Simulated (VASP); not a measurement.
# RuAl31O48 at 3 levels of theory: results, times and hardware

The system is a supercell of composition RuAl31O48 with a charge of +1 per cell. A run at the HSE06 level (80 atoms, 1×1×1 k mesh) took 65 min in VASP, with 8 MPI ranks on an Intel Xeon Platinum 8488C (Sapphire Rapids).

Cell: 80 atoms, edges of 10.361 Å, angles of 55.3°, 8.76 Å³ per atom. Single points with forces, stress and populations, run with VASP 6.6.1. Settings: a 1×1×1 k mesh; spin-polarised; total moment held.

| Method | Basis | Largest force (eV/Å) | Net moment (μB) | Wall time | Hardware | Notes |
| --- | --- | --- | --- | --- | --- | --- |
| PBE | PAW (Al, O, Ru_pv), 520 eV | 0.064 | 2.00 | 4.1 min | 1 × NVIDIA H100 + 1 MPI rank, AMD EPYC 7R13 (Zen 3) | also fields on a grid |
| r²SCAN | PAW (Al, O, Ru_pv), 580 eV | 0.160 | 2.00 | 12 min | 1 × NVIDIA H100 + 1 MPI rank, AMD EPYC 7R13 (Zen 3) |  |
| HSE06 | PAW (Al, O, Ru_pv), 520 eV | 0.383 | 2.00 | 65 min | 8 MPI ranks, Intel Xeon Platinum 8488C (Sapphire Rapids) | PRECFOCK = Fast; also field gradients |

No ratio to PBE is drawn for r²SCAN or HSE06, since the runs differ in hardware or settings. The times of r²SCAN and HSE06 include a first step with PBE, which took 5.1 min and 4.6 min. A busy host probably lengthened the runs of PBE and r²SCAN.

Each step of the HSE06 run was launched with `mpirun -np 8 vasp_std > vasp.out`.

Each time is the wall time of a single run on a shared host, where other jobs can slow it. Other jobs may have used the GPU too. The 1×1×1 mesh is coarse, and a denser one would cost more. Results belong to these settings; their convergence is not shown here.
